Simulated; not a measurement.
CH6InNOSi: results and run times by method

CH6InNOSi (SMILES [SiH3]OC=[N][InH2]) has 11 atoms, and is taken here as neutral and with spin multiplicity 1. A run at the CCSD(T)/def2-TZVPP level (269 basis functions) finished in 4.6 min, on 4 threads of an Arm Neoverse V2.

Neighbour distances include: In–N 2.06 Å, Si–O 1.65 Å, C–O 1.38 Å, C–N 1.24 Å. Single points, run with an electronic-structure code. Settings: core potential. Each run used 4 threads of an Arm Neoverse V2.

Method     Basis                       Energy (hartree)  Correlation energy (hartree)  HOMO–LUMO gap (eV)  Dipole (D)  Wall time  Notes
BLYP-D4    def2-TZVPP (269 functions)  −651.32244        –                             3.71                –           2.3 s
revPBE-D4  def2-TZVPP (269 functions)  −651.35706        –                             3.82                –           2.1 s
B97M-V     def2-TZVPP (269 functions)  −651.29785        –                             4.15                –           11 s
r²SCAN-D4  def2-TZVPP (269 functions)  −651.35305        –                             4.26                1.41        5.5 s      also forces
HSE06-D4   def2-TZVPP (269 functions)  −651.06708        –                             4.98                –           3.8 s
PBE0-D4    def2-TZVPP (269 functions)  −651.08427        –                             5.73                –           3.2 s
ωB97X-V    def2-TZVPP (269 functions)  −651.27587        –                             9.88                –           9.0 s
B2PLYP     def2-TZVPP (269 functions)  −650.93375        –                             –                   –           7.0 s      12 frozen orbitals
MP2        def2-QZVPP (503 functions)  −650.17323        −1.25624                      –                   –           22 s       12 frozen orbitals
RPA@PBE    def2-TZVPP (269 functions)  −650.42751        −1.61377                      –                   –           7.0 s      12 frozen orbitals
CCSD(T)    def2-TZVPP (269 functions)  −649.98293        −1.08485                      –                   –           4.6 min    12 frozen orbitals

At the same numerical settings on the same kind of machine, B2PLYP/def2-TZVPP took about 3.0 times as long as BLYP-D4/def2-TZVPP, RPA@PBE/def2-TZVPP about 3.0 times and CCSD(T)/def2-TZVPP about 120 times. No ratio to BLYP-D4/def2-TZVPP is drawn for r²SCAN-D4/def2-TZVPP or MP2/def2-QZVPP, since the runs differ in settings.

The CCSD(T)/def2-TZVPP run was launched with:
    dft run in.yaml --threads 4 --pin off --events-out ev --progress --plain --max-ram 10444MiB

Each time is the wall time of a single run on a host shared with other jobs, which makes it rough. The program was a development build of December 2026, and later builds may differ in speed. Unless noted, its times include a search for a lower state from other starts. The results hold for the settings shown, and need not be converged.
